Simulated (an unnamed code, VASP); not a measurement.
# SrSnSe3 at 2 levels of theory: results, times and hardware

The system is a crystal of composition SrSnSe3. A relaxation of cell and atoms at the r²SCAN+rVV10 level (5 atoms, 4×4×4 k mesh) needed 38 s in the unnamed code, on 2 threads of an AMD EPYC (Zen 3).

Starting cell: 5 atoms, space group Pm-3m, edges of 5.251 Å, angles of 90°, 28.95 Å³ per atom. Relaxation of cell and atoms, run with the unnamed code. Settings: plane waves to 500 eV with PAW; a 4×4×4 k mesh; no spin polarisation. r²SCAN+rVV10 took 38 s on 2 threads of an AMD EPYC (Zen 3). Result: relaxed volume 28.92 Å³/atom, no gap.

The cell is the same as at the start above. Single point, run with VASP 6.6.1. Settings: plane waves to 500 eV with PAW (Se, Sn_d, Sr_sv); a 4×4×4 k mesh; no spin polarisation; PBEsol with 1 MPI rank on an Intel Xeon. Result: no gap, pressure 0.1 GPa.

The r²SCAN+rVV10 run was launched with `dft run input.yaml --threads 2 --pin off --max-ram 2211MiB --backend cpu --events-out ev --progress --plain --runs-dir out`.

Times are wall-clock times, each measured once on a shared host, where other jobs can slow it. The unnamed code was a development build of December 2026, and later builds may differ in speed. Results belong to these settings; their convergence is not shown here.
